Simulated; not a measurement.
# C2H4Al at 5 levels of theory: results, times and hardware

C2H4Al has 7 atoms, and is taken here as neutral and with spin multiplicity 2. A run at the MP2/def2-TZVP level (123 basis functions) took 2.3 s, on 1 thread of an Arm Neoverse V1. Every run below took under ten seconds.

Neighbour distances: Al–C 1.95 Å, C–C 1.32 Å, Al–H 1.59 Å, C–H 1.10 Å. Single points, run with an electronic-structure code. Settings: def2-TZVP (123 functions); unrestricted. Hardware for each run: 1 thread of an Arm Neoverse V1.

| Method | Energy (hartree) | Correlation energy (hartree) | Wall time | Notes |
| --- | --- | --- | --- | --- |
| PBE | −320.71243 | – | 4.2 s |  |
| r²SCAN | −320.88623 | – | 8.7 s |  |
| HF | −319.92373 | – | 1.9 s |  |
| B3LYP | −320.99406 | – | 4.5 s |  |
| MP2 | −320.27348 | −0.34975 | 2.3 s | 7 frozen orbitals |

No ratio to PBE is drawn for r²SCAN, B3LYP or MP2, because of searches for a lower state. ⟨S²⟩ of the unrestricted determinant reaches 0.93, against 0.75 for a pure spin state.

The MP2 run was launched with `dft run input.yaml --threads 1 --pin off --max-ram 3480MiB --events-out events.jsonl --progress --plain --runs-dir runs`.

Each time is the wall time of a single run on a host shared with other jobs, which makes it rough. The times of the program are those of a development build of December 2026. Unless noted, its times include a search for a lower state from other starts. Results belong to these settings; their convergence is not shown here.
